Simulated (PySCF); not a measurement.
# C5H11NOSi2 at 2 levels of theory: results, times and hardware

C5H11NOSi2 (SMILES N#CC1CCC1[SiH2]O[SiH3]) has 20 atoms, and is taken here as neutral and with spin multiplicity 1. An NMR calculation at the PBE0/pcSseg-1 level (222 basis functions) needed 82 s in PySCF, on 1 thread of an Arm Neoverse N1. Every run below took under five minutes.

Neighbour distances include: Si–O 1.66 Å, Si–C 1.88 Å, C–N 1.16 Å, C–C 1.45 to 1.56 Å. NMR calculations, computed with PySCF 2.14.0 (with in-house routines). Settings: pcSseg-1 (222 functions); density fitting. Each one ran with 1 thread of an Arm Neoverse N1.

| Method | Mean C shielding (ppm) | Mean H shielding (ppm) | HOMO–LUMO gap (eV) | Wall time | Notes |
| --- | --- | --- | --- | --- | --- |
| PBE0 | 138.0 | 27.68 | 8.15 | 82 s | continuum solvent, tetrahydrofuran |
| ωB97X-D | 139.3 | 27.96 | 11.79 | 1.7 min |  |

No ratio is drawn from the two times, since the runs differ in settings.

Times are wall-clock times, each measured once on a host shared with other jobs, which makes it rough. Results belong to these settings; their convergence is not shown here.
